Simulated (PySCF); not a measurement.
# CH8BOP at 2 levels of theory: results, times and hardware

CH8BOP has 12 atoms, and is taken here as neutral and with spin multiplicity 1. An NMR calculation at the PBE0/pcSseg-1 level (115 basis functions) needed 7.0 s in PySCF, on 1 thread of an Arm Neoverse V2. Every run below took under a minute.

Neighbour distances include: C–O 1.41 Å, B–O 1.34 Å, P–H 1.43 Å, C–H 1.10 Å. No bond of normal length joins CH5BO and PH3, which come within 3.06 Å. NMR calculations, run with PySCF 2.14.0 (with in-house routines). Settings: density fitting. Each one ran with 1 thread of an Arm Neoverse V2.
- PBE0 (pcSseg-1, 115 functions; also field gradients): 7.0 s; mean C shielding 120.1 ppm, mean H shielding 27.67 ppm, HOMO–LUMO gap 7.26 eV
- WP04 (pcSseg-2, 263 functions): 24 s; mean C shielding 106.0 ppm, mean H shielding 28.32 ppm, HOMO–LUMO gap 6.47 eV

No ratio is drawn from the two times, since the runs differ in settings.

Times are wall-clock times, each measured once on a host shared with other jobs, which makes it rough. The results hold for the settings shown, and need not be converged.
